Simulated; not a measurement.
# CH9GeNSi: results and run times by method

CH9GeNSi (SMILES C[SiH2][GeH2][NH2]) has 13 atoms, and is taken here as neutral and with spin multiplicity 1. A run at the CCSD(T)/def2-SVP level (123 basis functions) took 14 s, on 2 threads of an Intel Xeon 6975P-C (Granite Rapids).

Neighbour distances include: Ge–Si 2.38 Å, Ge–N 1.86 Å, Si–C 1.88 Å, Ge–H 1.54 to 1.55 Å. Single points, computed with an electronic-structure code. Hardware for each run: 2 threads of an Intel Xeon 6975P-C (Granite Rapids).

| Method | Basis | Energy (hartree) | Correlation energy (hartree) | Wall time | Notes |
| --- | --- | --- | --- | --- | --- |
| MP2 | def2-TZVPP (278 functions) | −2462.71467 | −0.78950 | 7.5 s | 16 frozen orbitals |
| CCSD(T) | def2-SVP (123 functions) | −2462.17377 | −0.73019 | 14 s | 16 frozen orbitals |

No cost ratio is given, since the runs differ in settings.

Another geometry was used too. Neighbour distances include: Ge–Si 2.34 Å, Ge–N 1.82 Å, Si–C 1.90 Å, Ge–H 1.51 to 1.53 Å. Single point, computed with an electronic-structure code. Settings: def2-SVP (123 functions); no search from other starts. r²SCAN-D4 took 1.4 s on 2 threads of an Intel Xeon 6975P-C (Granite Rapids). Result: energy −2464.26141 hartree, HOMO–LUMO gap 5.22 eV.

The CCSD(T)/def2-SVP run was launched with `dft run input.yaml --threads 2 --pin off --max-ram 5220MiB --events-out events.jsonl --progress --plain --runs-dir runs`.

Each time is the wall time of a single run on a host shared with other jobs, which makes it rough. The program was a development build of December 2026, and later builds may differ in speed. Unless noted, its times include a search for a lower state from other starts. The results hold for the settings shown, and need not be converged.
